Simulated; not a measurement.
How long does HSE06 take for AlTeI7?

The system is a crystal of composition AlTeI7. A run at the HSE06 level (18 atoms, 2×2×2 k mesh) needed 22 min, on 6 threads of an Intel Xeon 6975P-C (Granite Rapids).

Cell: 18 atoms, space group Pc, edges of 7.393, 7.238 and 16.783 Å, angles of 90°, 102° and 90°, 48.80 Å³ per atom. Single points with forces, stress, DOS, Bader charges, populations and fields on a grid, run with an electronic-structure code. Settings: no spin polarisation. Each one ran with 6 threads of an Intel Xeon 6975P-C (Granite Rapids).

Method  Basis                         k mesh  Gap (eV)  Pressure (GPa)  Largest force (eV/Å)  Wall time  Notes
r²SCAN  PAW (an earlier set), 500 eV  4×4×2   2.08      0.0             0.007                 4.3 min    also bands on a path
HSE06   PAW (an earlier set), 420 eV  2×2×2   2.61      −0.2            0.279                 22 min     also bands on a path
PBE0    PAW (an earlier set), 420 eV  2×2×2   3.29      −0.2            0.307                 8.2 min

No ratio to r²SCAN is drawn for HSE06 or PBE0, since the runs differ in settings.

Starting cell: 18 atoms, space group Pc, edges of 7.319, 7.308 and 15.655 Å, angles of 90°, 102° and 90°, 45.50 Å³ per atom. Relaxation of cell and atoms, computed with an electronic-structure code. Settings: plane waves to 500 eV with PAW (an earlier set); a 4×4×2 k mesh; no spin polarisation. r²SCAN took 15 min on 6 threads of an Intel Xeon 6975P-C (Granite Rapids). Result: relaxed volume 48.80 Å³/atom, gap 2.08 eV.

The HSE06 run was launched with:
    dft run input.yaml --threads 6 --pin off --max-ram 14336MiB --backend cpu --events-out ev --progress --plain --runs-dir out

Each time is the wall time of a single run on a host shared with other jobs, which makes it rough. The program was a development build of December 2026, and later builds may differ in speed. Gaps are read on the k mesh, which can miss the band edges. Results belong to these settings; their convergence is not shown here.
